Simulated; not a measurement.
# What PBE and HSE06 cost for Hf31BiO64

The system is a supercell of composition Hf31BiO64 with a charge of +1 per cell. A run at the HSE06 level (96 atoms, 1×1×1 shifted k mesh) finished in 1.7 min, on one NVIDIA H100 GPU and 4 threads of an AMD EPYC 7R13 (Zen 3). Every run below took under five minutes.

Cell: 96 atoms, edges of 10.192, 10.353 and 10.541 Å, angles of 90°, 99.6° and 90°, 11.42 Å³ per atom. Single points with forces, populations and analysis of states, computed with an electronic-structure code. Settings: a 1×1×1 shifted k mesh; no spin polarisation; symmetry off. Hardware for each run: one NVIDIA H100 GPU and 4 threads of an AMD EPYC 7R13 (Zen 3).

| Method | Basis | Gap (eV) | Largest force (eV/Å) | Wall time |
| --- | --- | --- | --- | --- |
| PBE | PAW, 420 eV | 1.67 | 0.115 | 7.1 s |
| r²SCAN | PAW, 500 eV | 1.98 | 0.279 | 9.9 s |
| HSE06 | PAW, 420 eV | 2.91 | 0.664 | 1.7 min |

No ratio to PBE is drawn for r²SCAN or HSE06, because of different settings or a GPU on a shared host. From PBE to HSE06 the gap goes from 1.67 to 2.91 eV.

The HSE06 run was launched with `dft run in.yaml --threads 4 --pin off --max-ram 38950MiB --runs-dir r --events-out ev --progress --plain --backend cuda --devices 0, --max-vram 37GiB`.

Each time is the wall time of a single run on a shared host, where other jobs can slow it. Other jobs may have used the GPU too. The times of the program are those of a development build of December 2026. Gaps lie between the cell's highest filled and lowest empty level on the k mesh. The results hold for the settings shown, and need not be converged.
